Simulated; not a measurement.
# Timings for CH3NaSSi: PBE, CCSD(T) and more

CH3NaSSi has 7 atoms, and is taken here as neutral and with spin multiplicity 1. A run at the CCSD(T)/def2-TZVPP level (189 basis functions) needed 21 s, on 2 threads of an AMD EPYC 9R45 (Zen 5). Every run below took under a minute.

Neighbour distances include: Na–S 2.84 Å, Na–Si 2.98 Å, C–S 1.60 Å, Si–C 1.74 Å. Single points, run with an electronic-structure code. Settings: def2-TZVPP (189 functions). Each run used 2 threads of an AMD EPYC 9R45 (Zen 5).
- PBE-D4: 0.95 s; energy −889.37714 hartree
- r²SCAN-D4: 1.8 s; energy −889.75045 hartree
- B3LYP-D4: 1.3 s; energy −889.91876 hartree
- PBE0-D4: 1.4 s; energy −889.44106 hartree, HOMO–LUMO gap 3.42 eV
- ωB97M-V: 4.3 s; energy −889.76702 hartree
- CCSD(T) (12 frozen orbitals): 21 s; energy −888.59192 hartree, correlation energy −0.72196 hartree

At the same numerical settings on the same kind of machine, ωB97M-V took about 2.4 times as long as r²SCAN-D4, and CCSD(T) about 12 times.

The CCSD(T) run was launched with `dft run in.yaml --threads 2 --pin off --events-out ev --progress --plain --max-ram 4352MiB`.

Each time is the wall time of a single run on a host shared with other jobs, which makes it rough. The program was a development build of December 2026, and later builds may differ in speed. Unless noted, its times include a search for a lower state from other starts. Results belong to these settings; their convergence is not shown here.
